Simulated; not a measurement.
# How long does PBE0 take for C18H15BrTe?

C18H15BrTe has 35 atoms, and is taken here with a charge of +1 and with spin multiplicity 2. A run at the PBE0-D4/def2-TZVP level (746 basis functions) needed 17 s, on one NVIDIA H100 GPU and 2 threads of an AMD EPYC 7R13 (Zen 3). Every run below took under a minute.

Neighbour distances: Te–Br 2.84 Å, C–Te 2.15 to 2.24 Å, C–C 1.40 to 1.41 Å, C–H 1.10 Å. Single points, computed with an electronic-structure code. Settings: def2-TZVP (746 functions); unrestricted; no search from other starts; density fitting; core potential. Each run used one NVIDIA H100 GPU and 2 threads of an AMD EPYC 7R13 (Zen 3).
- LDA (started from an earlier run): 14 s; energy −3526.73159 hartree
- PBE-D4 (started from an earlier run): 12 s; energy −3535.82851 hartree
- PBE0-D4: 17 s; energy −3535.97549 hartree

No ratio to PBE-D4 is drawn for PBE0-D4, since the runs differ in settings.

The PBE0-D4 run was launched with `dft run in.yaml --threads 2 --pin off --events-out ev --progress --plain --max-ram 22528MiB --backend cuda --devices 0, --max-vram 18GiB`.

Times are wall-clock times, each measured once on a host shared with other jobs, which makes it rough. Other jobs may have used the GPU too. The program was a development build of December 2026, and later builds may differ in speed. The results hold for the settings shown, and need not be converged.
